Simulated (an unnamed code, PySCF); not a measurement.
# How long does CCSD(T) take for C2H11GeNSi?

C2H11GeNSi (SMILES [CH3][GeH2][CH2][SiH2]N) has 16 atoms, and is taken here as neutral and with spin multiplicity 1. A run at the CCSD(T)/def2-SVP level (147 basis functions) took 29 s in the unnamed code, on 4 threads of an Arm Neoverse V1.

Neighbour distances include: Ge–C 1.95 to 1.97 Å, Si–N 1.74 Å, Si–C 1.87 Å, Ge–H 1.54 Å. Single points, run with the unnamed code. Each one ran with 4 threads of an Arm Neoverse V1.

| Method | Basis | Energy (hartree) | Correlation energy (hartree) | Wall time | Notes |
| --- | --- | --- | --- | --- | --- |
| MP2 | def2-TZVPP (337 functions) | −2501.96421 | −0.96785 | 9.3 s | 17 frozen orbitals |
| CCSD(T) | def2-SVP (147 functions) | −2501.35924 | −0.88827 | 29 s | 17 frozen orbitals |

No cost ratio is given, since the runs differ in settings.

Another geometry was used too. Neighbour distances include: Ge–C 1.97 Å, Si–N 1.72 Å, Si–C 1.91 Å, Ge–H 1.51 Å. TDDFT calculation with polarisability, computed with PySCF 2.14.0 (with in-house routines). Settings: def2-SVPD (210 functions); density fitting; PBE0 (6 singlets and 2 triplets). Result: lowest singlet excitation 6.18 eV, HOMO–LUMO gap 7.45 eV.

Another geometry was used too. Neighbour distances include: Ge–C 1.97 Å, Si–N 1.72 Å, Si–C 1.90 Å, Ge–H 1.51 to 1.52 Å. Single point, computed with the unnamed code. Settings: def2-SVP (147 functions); no search from other starts. r²SCAN-D4 took 2.1 s on 4 threads of an Arm Neoverse V1. Result: energy −2503.54121 hartree.

The CCSD(T)/def2-SVP run was launched with `dft run input.yaml --threads 4 --pin off --max-ram 7830MiB --events-out events.jsonl --progress --plain --runs-dir runs`.

Times are wall-clock times, each measured once on a host shared with other jobs, which makes it rough. The unnamed code was a development build of December 2026, and later builds may differ in speed. Unless noted, its times include a search for a lower state from other starts. Results belong to these settings; their convergence is not shown here.
